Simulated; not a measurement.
# How long does CCSD(T) take for AlPH2F2?

AlPH2F2 has 6 atoms, and is taken here as neutral and with spin multiplicity 1. A run at the CCSD(T)/def2-TZVP level (148 basis functions) needed 78 s, on 1 thread of an AMD EPYC (Zen 3). Every run below took under five minutes.

Neighbour distances include: Al–P 2.34 Å, P–F 1.84 Å, Al–F 1.67 to 1.89 Å, P–H 1.43 Å. Single points, computed with an electronic-structure code. Each run used 1 thread of an AMD EPYC (Zen 3).
- PBE0 (def2-TZVPD, 184 functions; also forces): 15 s; energy −784.42960 hartree, HOMO–LUMO gap 4.90 eV, dipole 1.83 D
- CCSD(T) (def2-TZVP, 148 functions; 12 frozen orbitals): 78 s; energy −783.66590 hartree, correlation energy −0.77231 hartree

No ratio is drawn from the two times, since the runs differ in settings.

Another geometry was used too. Neighbour distances include: Al–P 2.35 Å, P–F 1.92 Å, Al–F 1.65 to 1.83 Å, P–H 1.41 Å. Single point, computed with an electronic-structure code. Settings: def2-SVP (74 functions); no search from other starts. r²SCAN-D4 took 4.2 s on 1 thread of an AMD EPYC (Zen 3). Result: energy −784.26961 hartree, HOMO–LUMO gap 2.95 eV.

The CCSD(T)/def2-TZVP run was launched with `dft run input.yaml --threads 1 --pin off --max-ram 2610MiB --events-out events.jsonl --progress --plain --runs-dir runs`.

Times are wall-clock times, each measured once on a host shared with other jobs, which makes it rough. The program was a development build of December 2026, and later builds may differ in speed. Unless noted, its times include a search for a lower state from other starts. Results belong to these settings; their convergence is not shown here.
